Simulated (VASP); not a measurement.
# How long does r²SCAN take for Ti5S8?

The system is a slab of composition Ti5S8. A run at the r²SCAN-D3(BJ) level (13 atoms, 3×3×1 k mesh) needed 16 min in VASP, with 1 MPI rank on an Intel Xeon.

Cell: 13 atoms, edges of 6.820, 6.820 and 15.900 Å, angles of 90°, 90° and 120°. Single point with forces and stress, run with VASP 6.6.1. Settings: plane waves to 400 eV with PAW (S, Ti_sv); a 2×2×1 k mesh; no spin polarisation. PBE took 7.2 min with 1 MPI rank on an Intel Xeon. Result: no gap, largest force 0.027 eV/Å.

Another structure of this composition: 13 atoms, edges of 6.820, 6.820 and 13.900 Å, angles of 90°, 90° and 120°. Single point with forces and stress, computed with VASP 6.6.1. Settings: plane waves to 440 eV with PAW (S, Ti_sv); a 3×3×1 k mesh; no spin polarisation. r²SCAN-D3(BJ) took 16 min with 1 MPI rank on an Intel Xeon. Result: no gap, largest force 0.058 eV/Å.

The time of r²SCAN-D3(BJ) includes a first step with PBE, which took 5.8 min.

Each step of the r²SCAN-D3(BJ) run was launched with `mpirun -np 1 vasp_std > vasp.out`.

Each time is the wall time of a single run on a shared host, where other jobs can slow it. The 2×2×1 and 3×3×1 meshes are coarse, and a denser one would cost more. Results belong to these settings; their convergence is not shown here.
